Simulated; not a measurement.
# C2H7BGaNS: results and run times by method

C2H7BGaNS has 13 atoms, and is taken here with a charge of +1 and with spin multiplicity 2. A run at the CCSD(T)/def2-TZVPP level (312 basis functions) finished in 48 s, on one NVIDIA H100 GPU and 2 threads of an AMD EPYC 7R13 (Zen 3). Every run below took under a minute.

Neighbour distances include: Ga–S 2.56 Å, Ga–N 1.90 Å, C–S 1.81 Å, C–N 1.24 Å. Single points, computed with an electronic-structure code. Settings: unrestricted. Each run used one NVIDIA H100 GPU and 2 threads of an AMD EPYC 7R13 (Zen 3).

| Method | Basis | Energy (hartree) | Correlation energy (hartree) | Wall time | Notes |
| --- | --- | --- | --- | --- | --- |
| PBE-D4 | def2-TZVPP (312 functions) | −2482.12565 | – | 7.0 s |  |
| r²SCAN-D4 | def2-TZVPP (312 functions) | −2482.66781 | – | 6.5 s |  |
| B3LYP-D4 | def2-TZVPP (312 functions) | −2482.89103 | – | 6.5 s |  |
| PBE0-D4 | def2-TZVPP (312 functions) | −2482.21425 | – | 6.0 s |  |
| ωB97M-V | def2-TZVPP (312 functions) | −2482.59019 | – | 10 s |  |
| B2PLYP | def2-TZVPP (312 functions) | −2482.15623 | – | 14 s | 18 frozen orbitals |
| MP2 | def2-QZVPP (597 functions) | −2480.83118 | −1.27563 | 18 s | 18 frozen orbitals |
| CCSD(T) | def2-TZVPP (312 functions) | −2480.58317 | −1.08704 | 48 s | 18 frozen orbitals |

No ratio to PBE-D4/def2-TZVPP is drawn for the higher levels, because of different settings or searches for a lower state.

The CCSD(T)/def2-TZVPP run was launched with `dft run in.yaml --threads 2 --pin off --events-out ev --progress --plain --max-ram 22528MiB --backend cuda --devices 0, --max-vram 18GiB`.

Each time is the wall time of a single run on a shared host, where other jobs can slow it. Other jobs may have used the GPU too. The program was a development build of December 2026, and later builds may differ in speed. Unless noted, its times include a search for a lower state from other starts. The results hold for the settings shown, and need not be converged.
